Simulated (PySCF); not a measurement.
# What BLYP and CAM-B3LYP cost for C2EuN2S2

C2EuN2S2 has 7 atoms, and is taken here as neutral and with spin multiplicity 1. A run at the CAM-B3LYP level (123 basis functions) needed 9.7 s in PySCF, on 2 threads of an Arm Neoverse V2, building on an earlier run. Every run below took under ten seconds.

Neighbour distances: Eu–N 2.38 Å, C–S 1.60 Å, C–N 1.22 Å. Single points with forces, computed with PySCF 2.14.0. Settings: Eu lcecp-0-SVP with ECP53, N def2-SVP, C def2-SVP, S def2-SVP (123 functions); density fitting; 7 f electrons in the core, outside the multiplicity; started from an earlier run. Each run used 2 threads of an Arm Neoverse V2.
- BLYP: 6.8 s; energy −1011.13150 hartree, HOMO–LUMO gap 1.90 eV
- M06-L: 9.6 s; energy −1011.20475 hartree, HOMO–LUMO gap 3.14 eV
- CAM-B3LYP: 9.7 s; energy −1011.08044 hartree, HOMO–LUMO gap 5.56 eV
- ωB97X: 9.5 s; energy −1011.13315 hartree, HOMO–LUMO gap 7.81 eV

No ratio to BLYP is drawn for M06-L, CAM-B3LYP or ωB97X, because of a start from an earlier run.

The CAM-B3LYP run was launched with `OMP_NUM_THREADS=2 python run.py`.

Times are wall-clock times, each measured once on a host shared with other jobs, which makes it rough. The results hold for the settings shown, and need not be converged.
